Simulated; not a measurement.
# What PBE and PBE0 cost for Ge2Te2

Ge2Te2 has 4 atoms, and is taken here with a charge of −1 and with spin multiplicity 2. A run at the PBE0-D4/def2-TZVPD level (226 basis functions) finished in 55 s, on 4 threads of an Arm Neoverse V2.

Neighbour distances: Ge–Te 2.64 Å. Single points, run with an electronic-structure code. Settings: def2-TZVPD (226 functions); unrestricted; no search from other starts; core potential. Hardware for each run: 4 threads of an Arm Neoverse V2.

| Method | Energy (hartree) | Wall time | Notes |
| --- | --- | --- | --- |
| PBE-D4 | −4689.61551 | 7.0 s | started from an earlier run |
| r²SCAN-D4 | −4690.42801 | 18 s | started from an earlier run |
| PBE0-D4 | −4689.74249 | 55 s |  |

No ratio to PBE-D4 is drawn for r²SCAN-D4 or PBE0-D4, because of different settings or a start from an earlier run. The highest filled level lies above zero in at least one run, where the extra charge is then held only by the finite basis.

The PBE0-D4 run was launched with `dft run in.yaml --threads 4 --pin off --events-out ev --progress --plain --max-ram 4787MiB`.

Each time is the wall time of a single run on a host shared with other jobs, which makes it rough. The program was a development build of December 2026, and later builds may differ in speed. The results hold for the settings shown, and need not be converged.
